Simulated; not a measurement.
CH5ClSiZn at 11 levels of theory: results, times and hardware

CH5ClSiZn (SMILES Cl[SiH2][CH2][ZnH]) has 9 atoms, and is taken here as neutral and with spin multiplicity 1. A run at the CCSD(T)/def2-TZVPP level (249 basis functions) needed 35 s, on 4 threads of an Intel Xeon 6975P-C (Granite Rapids). Every run below took under a minute.

Neighbour distances include: Zn–C 1.96 Å, Si–Cl 2.08 Å, Si–C 1.84 Å, Zn–H 1.54 Å. Single points, run with an electronic-structure code. Each run used 4 threads of an Intel Xeon 6975P-C (Granite Rapids).

Method     Basis                       Energy (hartree)  Correlation energy (hartree)  HOMO–LUMO gap (eV)  Dipole (D)  Wall time  Notes
BLYP-D4    def2-TZVPP (249 functions)  −2570.35011       –                             5.27                –           1.1 s
revPBE-D4  def2-TZVPP (249 functions)  −2570.02755       –                             5.41                –           1.2 s
B97M-V     def2-TZVPP (249 functions)  −2569.74077       –                             5.71                –           4.3 s
r²SCAN-D4  def2-TZVPP (249 functions)  −2570.19165       –                             5.95                2.13        2.5 s      also forces
HSE06-D4   def2-TZVPP (249 functions)  −2569.69799       –                             6.47                –           2.7 s
PBE0-D4    def2-TZVPP (249 functions)  −2569.71726       –                             7.22                –           1.9 s
ωB97X-V    def2-TZVPP (249 functions)  −2569.99271       –                             11.24               –           4.9 s
PBE-QIDH   def2-TZVPP (249 functions)  −2569.29227       –                             –                   –           3.3 s      20 frozen orbitals
MP2        def2-QZVPP (447 functions)  −2568.24275       −1.08404                      –                   –           12 s       20 frozen orbitals
RPA@PBE    def2-TZVPP (249 functions)  −2568.52661       −1.50882                      –                   –           2.9 s      20 frozen orbitals
CCSD(T)    def2-TZVPP (249 functions)  −2568.13585       −1.04210                      –                   –           35 s       20 frozen orbitals

With matching settings and hardware, PBE-QIDH/def2-TZVPP took about 2.9 times as long as BLYP-D4/def2-TZVPP, RPA@PBE/def2-TZVPP about 2.5 times and CCSD(T)/def2-TZVPP about 30 times. No ratio to BLYP-D4/def2-TZVPP is drawn for r²SCAN-D4/def2-TZVPP or MP2/def2-QZVPP, since the runs differ in settings.

The CCSD(T)/def2-TZVPP run was launched with:
    dft run in.yaml --threads 4 --pin off --events-out ev --progress --plain --max-ram 10444MiB

Each time is the wall time of a single run on a host shared with other jobs, which makes it rough. The times of the program are those of a development build of December 2026. Unless noted, its times include a search for a lower state from other starts. The results hold for the settings shown, and need not be converged.
